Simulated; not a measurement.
# The cost of calculations on CoF2

CoF2 has 3 atoms, and is taken here with a charge of +1 and with spin multiplicity 5, which need not be its ground state. A run at the CCSD(T)/def2-TZVPP level (126 basis functions) needed 12 s, on 4 threads of an Arm Neoverse V2, building on an earlier run. Every run below took under a minute.

Neighbour distances: Co–F 1.72 Å. Single points, computed with an electronic-structure code. Settings: unrestricted. Each one ran with 4 threads of an Arm Neoverse V2.
- PBE-D4 (def2-TZVP, 107 functions; no search from other starts; started from an earlier run): 2.1 s; energy −1581.80563 hartree
- r²SCAN-D4 (def2-TZVP, 107 functions; no search from other starts; started from an earlier run): 6.5 s; energy −1582.12946 hartree
- PBE0-D4 (def2-TZVP, 107 functions): 13 s; energy −1581.78182 hartree
- CCSD(T) (def2-TZVPP, 126 functions; 7 frozen orbitals; no search from other starts; started from an earlier run): 12 s; energy −1581.15750 hartree, correlation energy −1.10403 hartree

No ratio to PBE-D4/def2-TZVP is drawn for r²SCAN-D4/def2-TZVP, PBE0-D4/def2-TZVP or CCSD(T)/def2-TZVPP, because of different settings or a start from an earlier run. The T1 diagnostic reaches 0.054, so coupled cluster is less dependable here than usual.

The CCSD(T)/def2-TZVPP run was launched with `dft run in.yaml --threads 4 --pin off --events-out ev --progress --plain --max-ram 3916MiB`.

Each time is the wall time of a single run on a shared host, where other jobs can slow it. The times of the program are those of a development build of December 2026. Unless noted, its times include a search for a lower state from other starts. Results belong to these settings; their convergence is not shown here.
